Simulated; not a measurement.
TiH2O2Cl4 at 12 levels of theory: results, times and hardware

TiH2O2Cl4 has 9 atoms, and is taken here as neutral and with spin multiplicity 1. A run at the CCSD(T)/def2-TZVPP level (322 basis functions) needed 8.5 s, on one NVIDIA H100 GPU and 4 threads of an AMD EPYC 7R13 (Zen 3). Every run below took under ten seconds.

Neighbour distances include: Ti–Cl 2.17 to 2.19 Å, Ti–O 1.85 to 2.13 Å, O–O 1.43 Å, Cl–H 1.29 Å. No bond of normal length joins TiHO2Cl3 and HCl, which come within 2.00 Å. The geometry need not be a minimum. Single points, computed with an electronic-structure code.

Method     Basis                       Energy (hartree)  Correlation energy (hartree)  HOMO–LUMO gap (eV)  Wall time  Hardware                                            Notes
BLYP-D4    def2-TZVPP (322 functions)  −2842.26958       –                             –                   2.5 s      1 × NVIDIA H100 + 4 threads, AMD EPYC 7R13 (Zen 3)
PBE-D4     def2-TZVPP (322 functions)  −2841.13481       –                             –                   2.3 s      1 × NVIDIA H100 + 4 threads, AMD EPYC 7R13 (Zen 3)
B97M-V     def2-TZVPP (322 functions)  −2841.50231       –                             –                   2.4 s      1 × NVIDIA H100 + 4 threads, AMD EPYC 7R13 (Zen 3)
r²SCAN-D4  def2-TZVPP (322 functions)  −2842.02630       –                             –                   2.6 s      1 × NVIDIA H100 + 4 threads, AMD EPYC 7R13 (Zen 3)
HF         STO-3G (66 functions)       −2807.33568       –                             –                   0.51 s     4 threads, AMD EPYC 7R13 (Zen 3)
B3LYP-D4   def2-TZVPP (322 functions)  −2842.31797       –                             –                   2.1 s      1 × NVIDIA H100 + 4 threads, AMD EPYC 7R13 (Zen 3)
PBE0-D4    def2-TZVPP (322 functions)  −2841.26412       –                             5.31                1.8 s      1 × NVIDIA H100 + 4 threads, AMD EPYC 7R13 (Zen 3)
ωB97M-V    def2-TZVPP (322 functions)  −2842.02339       –                             –                   3.3 s      1 × NVIDIA H100 + 4 threads, AMD EPYC 7R13 (Zen 3)
B2PLYP     def2-TZVPP (322 functions)  −2841.45379       –                             –                   2.8 s      1 × NVIDIA H100 + 4 threads, AMD EPYC 7R13 (Zen 3)  27 frozen orbitals
MP2        def2-QZVPP (547 functions)  −2839.47990       −1.85274                      –                   3.7 s      1 × NVIDIA H100 + 4 threads, AMD EPYC 7R13 (Zen 3)  27 frozen orbitals
RPA@PBE    def2-TZVPP (322 functions)  −2840.08265       −2.67820                      –                   3.1 s      1 × NVIDIA H100 + 4 threads, AMD EPYC 7R13 (Zen 3)  27 frozen orbitals
CCSD(T)    def2-TZVPP (322 functions)  −2839.39419       −1.84027                      –                   8.5 s      1 × NVIDIA H100 + 4 threads, AMD EPYC 7R13 (Zen 3)  27 frozen orbitals

No ratio to PBE-D4/def2-TZVPP is drawn for the higher levels, because of different settings or a GPU on a shared host.

The CCSD(T)/def2-TZVPP run was launched with:
    dft run in.yaml --threads 4 --pin off --events-out ev --progress --plain --max-ram 46080MiB --backend cuda --devices 0, --max-vram 37GiB

Times are wall-clock times, each measured once on a host shared with other jobs, which makes it rough. Other jobs may have used the GPU too. The times of the program are those of a development build of December 2026. Unless noted, its times include a search for a lower state from other starts. Results belong to these settings; their convergence is not shown here.
